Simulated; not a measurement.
# What HF and r²SCAN cost for CH8N3Nb

CH8N3Nb has 13 atoms, and is taken here as neutral and with spin multiplicity 1. A run at the r²SCAN-D4/def2-SVP level (127 basis functions) finished in 1.9 s, on 2 threads of an Intel Xeon 6975P-C (Granite Rapids). Every run below took under ten seconds.

Neighbour distances include: Nb–N 1.91 to 2.44 Å, N–N 1.41 Å, C–N 1.44 Å, Nb–H 1.65 Å. Single points, computed with an electronic-structure code. Each run used 2 threads of an Intel Xeon 6975P-C (Granite Rapids).

| Method | Basis | Energy (hartree) | HOMO–LUMO gap (eV) | Wall time | Notes |
| --- | --- | --- | --- | --- | --- |
| r²SCAN-D4 | def2-SVP (127 functions) | −263.83362 | 0.82 | 1.9 s | no search from other starts; core potential |
| HF | STO-3G (55 functions) | −3919.26198 | – | 0.48 s |  |

No ratio is drawn from the two times, since the runs differ in settings.

The r²SCAN-D4/def2-SVP run was launched with `dft run input.yaml --threads 2 --pin off --max-ram 6090MiB --events-out events.jsonl --progress --plain --runs-dir runs`.

Each time is the wall time of a single run on a shared host, where other jobs can slow it. The times of the program are those of a development build of December 2026. Unless noted, its times include a search for a lower state from other starts. The results hold for the settings shown, and need not be converged.
